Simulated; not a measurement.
What PBE and CCSD(T) cost for AlSiN2H6F

AlSiN2H6F (SMILES N[SiH2][NH][AlH][F]) has 11 atoms, and is taken here as neutral and with spin multiplicity 1. A run at the CCSD(T)/def2-TZVPP level (261 basis functions) finished in 1.9 min, on 4 threads of an Arm Neoverse V2.

Neighbour distances include: Al–F 1.65 Å, Si–N 1.71 to 1.73 Å, Al–N 1.77 Å, Si–H 1.49 Å. Single points, computed with an electronic-structure code. Each run used 4 threads of an Arm Neoverse V2.

Method     Basis                       Energy (hartree)  Correlation energy (hartree)  HOMO–LUMO gap (eV)  Dipole (D)  Wall time  Notes
PBE-D4     def2-TZVPP (261 functions)  −744.64422        –                             4.93                2.46        2.1 s      also forces
r²SCAN-D4  def2-TZVPP (261 functions)  −745.01129        –                             5.62                2.46        3.9 s      also forces
PBE0-D4    def2-TZVPP (261 functions)  −744.70553        –                             7.09                –           2.4 s
ωB97M-V    def2-TZVPP (261 functions)  −745.05848        –                             10.98               2.41        8.5 s      also forces
ωB97X-V    def2-TZVPP (261 functions)  −745.01030        –                             11.41               –           6.5 s
B2PLYP     def2-TZVPP (261 functions)  −744.79326        –                             –                   –           4.1 s      13 frozen orbitals
MP2        def2-QZVPP (491 functions)  −743.95698        −0.94904                      –                   –           16 s       13 frozen orbitals
CCSD(T)    def2-TZVPP (261 functions)  −743.92441        −0.94428                      –                   –           1.9 min    13 frozen orbitals

With matching settings and hardware, r²SCAN-D4/def2-TZVPP took about 1.9 times as long as PBE-D4/def2-TZVPP, and ωB97M-V/def2-TZVPP about 4.1 times. No ratio to PBE-D4/def2-TZVPP is drawn for the other higher levels, since the runs differ in settings.

Neighbour distances at the start include: Al–F 1.68 Å, Si–N 1.74 to 1.76 Å, Al–N 1.79 Å, Si–H 1.51 Å. Geometry optimisations, run with an electronic-structure code.

Method     Basis                      Energy (hartree)  Dipole (D)  Wall time  Hardware
r²SCAN-D4  def2-SVP (108 functions)   −744.54934        2.59        96 s       1 thread, Arm Neoverse V1
PBE0-D4    def2-TZVP (203 functions)  −744.70208        2.47        27 s       4 threads, Arm Neoverse V2

No ratio is drawn from the two times, since the runs differ in hardware and settings.

The CCSD(T)/def2-TZVPP run was launched with:
    dft run in.yaml --threads 4 --pin off --events-out ev --progress --plain --max-ram 10444MiB

Each time is the wall time of a single run on a host shared with other jobs, which makes it rough. The times of the program are those of a development build of December 2026. Unless noted, its times include a search for a lower state from other starts. The results hold for the settings shown, and need not be converged.
